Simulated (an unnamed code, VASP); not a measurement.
# Mg32ZnO32: results and run times by method

The system is a supercell of composition Mg32ZnO32 with a charge of +2 per cell. A run at the HSE06 level (65 atoms, 1×1×1 shifted k mesh) finished in 15 s in the unnamed code, on one NVIDIA GB300 GPU and 8 threads of an Arm Neoverse V2.

Cell: 65 atoms, edges of 8.429 Å, angles of 90°, 9.21 Å³ per atom. Single point with forces, populations and analysis of states, run with the unnamed code. Settings: plane waves to 420 eV with PAW; a 1×1×1 shifted k mesh; no spin polarisation; symmetry off. HSE06 took 15 s on one NVIDIA GB300 GPU and 8 threads of an Arm Neoverse V2. Result: gap 6.81 eV, largest force 0.117 eV/Å.

The cell is the same as above. Single point with forces and stress, computed with VASP 6.6.1. Settings: plane waves to 520 eV with PAW (Mg, O, Zn); a 1×1×1 shifted k mesh; no spin polarisation; symmetry off. PBEsol result: largest force 0.101 eV/Å.

The HSE06 run was launched with `dft run in.yaml --threads 8 --pin off --max-ram 118750MiB --runs-dir r --events-out ev --progress --plain --backend cuda --devices 0,`.

Each time is the wall time of a single run on a shared host, where other jobs can slow it. Other jobs may have used the GPU too. The times of the unnamed code are those of a development build of December 2026. Gaps lie between the cell's highest filled and lowest empty level on the k mesh. The 1×1×1 mesh is coarse, and a denser one would cost more. The results hold for the settings shown, and need not be converged.
